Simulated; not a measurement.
How long does HSE06 take for WB16N18?

The system is a supercell of composition WB16N18 with a charge of +1 per cell. A run at the HSE06 level (35 atoms, 1×1×1 shifted k mesh) finished in 43 s, on one NVIDIA H100 GPU and 2 threads of an AMD EPYC 7R13 (Zen 3), building on an earlier run. Every run below took under a minute.

Cell: 35 atoms, edges of 7.465, 7.465 and 6.495 Å, angles of 90°, 90° and 120°, 8.96 Å³ per atom. Single points with forces, run with an electronic-structure code. Settings: a 1×1×1 shifted k mesh; spin-polarised; total moment held. Hardware for each run: one NVIDIA H100 GPU and 2 threads of an AMD EPYC 7R13 (Zen 3).

Method  Basis                         Gap (eV)  Largest force (eV/Å)  Net moment (μB)  Wall time  Notes
PBE     PAW (an earlier set), 550 eV  0.97      0.040                 1.00             17 s
r²SCAN  PAW (an earlier set), 500 eV  1.51      0.689                 1.00             16 s
HSE06   PAW (an earlier set), 420 eV  2.43      1.139                 1.00             43 s       started from an earlier run; also populations, field gradients and analysis of states

No ratio to PBE is drawn for r²SCAN or HSE06, since the runs differ in settings.

Each time is the wall time of a single run on a host shared with other jobs, which makes it rough. Other jobs may have used the GPU too. The times of the program are those of a development build of December 2026. With spin, its times can include a search for a lower state. Gaps lie between the cell's highest filled and lowest empty level on the k mesh. The 1×1×1 mesh is coarse, and a denser one would cost more. The results hold for the settings shown, and need not be converged.
